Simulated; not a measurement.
# C4H12GaN at 2 levels of theory: results, times and hardware

C4H12GaN (SMILES C[NH+]([GaH3-])C1CC1) has 18 atoms, and is taken here as neutral and with spin multiplicity 1. A run at the r²SCAN-D4/def2-SVP level (162 basis functions) finished in 2.3 s, on 4 threads of an Arm Neoverse V2. Every run below took under ten seconds.

Neighbour distances include: Ga–N 2.10 Å, C–N 1.45 to 1.47 Å, C–C 1.50 Å, Ga–H 1.53 to 1.54 Å. Single points, computed with an electronic-structure code. Hardware for each run: 4 threads of an Arm Neoverse V2.

| Method | Basis | Energy (hartree) | Wall time | Notes |
| --- | --- | --- | --- | --- |
| r²SCAN-D4 | def2-SVP (162 functions) | −2138.66492 | 2.3 s | no search from other starts |
| HF | STO-3G (55 functions) | −2111.20479 | 0.28 s |  |

No ratio is drawn from the two times, since the runs differ in settings.

The r²SCAN-D4/def2-SVP run was launched with `dft run input.yaml --threads 4 --pin off --max-ram 7830MiB --events-out events.jsonl --progress --plain --runs-dir runs`.

Each time is the wall time of a single run on a host shared with other jobs, which makes it rough. The program was a development build of December 2026, and later builds may differ in speed. Unless noted, its times include a search for a lower state from other starts. Results belong to these settings; their convergence is not shown here.
